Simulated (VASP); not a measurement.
# W3O: results and run times by method

The system is a crystal of composition W3O. A run at the r²SCAN level (8 atoms, 4×4×4 k mesh) took 2.8 min in VASP, with 1 MPI rank on an Intel Xeon Platinum 8559C (Emerald Rapids). Every run below took under five minutes.

Cell: 8 atoms, space group Pm-3n, edges of 4.980 Å, angles of 90°, 15.44 Å³ per atom. Single points, computed with VASP 6.6.1. Settings: a 4×4×4 k mesh; no spin polarisation.
- LDA (plane waves to 600 eV with PAW (O, W_sv)): 60 s with 1 MPI rank on an AMD EPYC (Zen 5); no gap, pressure −22.6 GPa
- PBEsol (plane waves to 600 eV with PAW (O, W_sv)): 68 s with 1 MPI rank on an Intel Xeon; no gap, pressure −18.6 GPa
- r²SCAN (plane waves to 520 eV with PAW (O, W_sv)): 2.8 min with 1 MPI rank on an Intel Xeon Platinum 8559C (Emerald Rapids); no gap, pressure −15.3 GPa

No ratio to LDA is drawn for r²SCAN, since the runs differ in hardware and settings. The time of r²SCAN includes a first step with PBE, which took 32 s.

Each step of the r²SCAN run was launched with `mpirun -np 1 vasp_std > vasp.out`.

Times are wall-clock times, each measured once on a host shared with other jobs, which makes it rough. Results belong to these settings; their convergence is not shown here.
